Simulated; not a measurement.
Timings for C5H5F3Ti: PBE, PBE0 and more

C5H5F3Ti has 14 atoms, and is taken here as neutral and with spin multiplicity 3, which need not be its ground state. A run at the PBE0-D4/def2-TZVP level (323 basis functions) took 2.2 min, on 4 threads of an Arm Neoverse V2. Every run below took under five minutes.

Neighbour distances: Ti–F 1.76 Å, Ti–C 2.38 Å, C–C 1.42 Å, C–H 1.09 Å. Single points, run with an electronic-structure code. Settings: def2-TZVP (323 functions); unrestricted; no search from other starts. Each one ran with 4 threads of an Arm Neoverse V2.

Method     Energy (hartree)  Wall time  Notes
PBE-D4     −1342.11094       35 s       started from an earlier run
r²SCAN-D4  −1342.59730       89 s       started from an earlier run
PBE0-D4    −1342.13116       2.2 min

No ratio to PBE-D4 is drawn for r²SCAN-D4 or PBE0-D4, because of different settings or a start from an earlier run.

The PBE0-D4 run was launched with:
    dft run in.yaml --threads 4 --pin off --events-out ev --progress --plain --max-ram 4787MiB

Times are wall-clock times, each measured once on a shared host, where other jobs can slow it. The times of the program are those of a development build of December 2026. The results hold for the settings shown, and need not be converged.
